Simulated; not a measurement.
# Timings for CH9GaN2: r²SCAN, CCSD(T) and more

CH9GaN2 (SMILES [CH3][GaH-]([NH2])[NH3+]) has 13 atoms, and is taken here as neutral and with spin multiplicity 1. A run at the CCSD(T)/def2-SVP level (119 basis functions) took 41 s, on 2 threads of an AMD EPYC (Zen 3). Every run below took under a minute.

Neighbour distances include: Ga–N 1.92 to 2.21 Å, Ga–C 2.01 Å, Ga–H 1.59 Å, N–H 1.03 to 1.04 Å. Single points, computed with an electronic-structure code. Each run used 2 threads of an AMD EPYC (Zen 3).

| Method | Basis | Energy (hartree) | Correlation energy (hartree) | HOMO–LUMO gap (eV) | Dipole (D) | Wall time | Notes |
| --- | --- | --- | --- | --- | --- | --- | --- |
| PBE0 | def2-TZVPD (246 functions) | −2077.54643 | – | 6.25 | 3.05 | 36 s | also forces |
| MP2 | def2-TZVPP (267 functions) | −2076.23406 | −0.88132 | – | – | 18 s | 12 frozen orbitals |
| CCSD(T) | def2-SVP (119 functions) | −2075.72174 | −0.79721 | – | – | 41 s | 12 frozen orbitals |

No ratio to PBE0/def2-TZVPD is drawn for MP2/def2-TZVPP or CCSD(T)/def2-SVP, since the runs differ in settings.

Another geometry was used too. Neighbour distances include: Ga–N 1.85 to 2.20 Å, Ga–C 2.02 Å, Ga–H 1.56 Å, N–H 1.01 to 1.02 Å. Single point, run with an electronic-structure code. Settings: def2-SVP (119 functions); no search from other starts. r²SCAN-D4 took 5.4 s on 2 threads of an AMD EPYC (Zen 3). Result: energy −2077.45607 hartree.

The CCSD(T)/def2-SVP run was launched with `dft run input.yaml --threads 2 --pin off --max-ram 4350MiB --events-out events.jsonl --progress --plain --runs-dir runs`.

Times are wall-clock times, each measured once on a shared host, where other jobs can slow it. The program was a development build of December 2026, and later builds may differ in speed. Unless noted, its times include a search for a lower state from other starts. The results hold for the settings shown, and need not be converged.
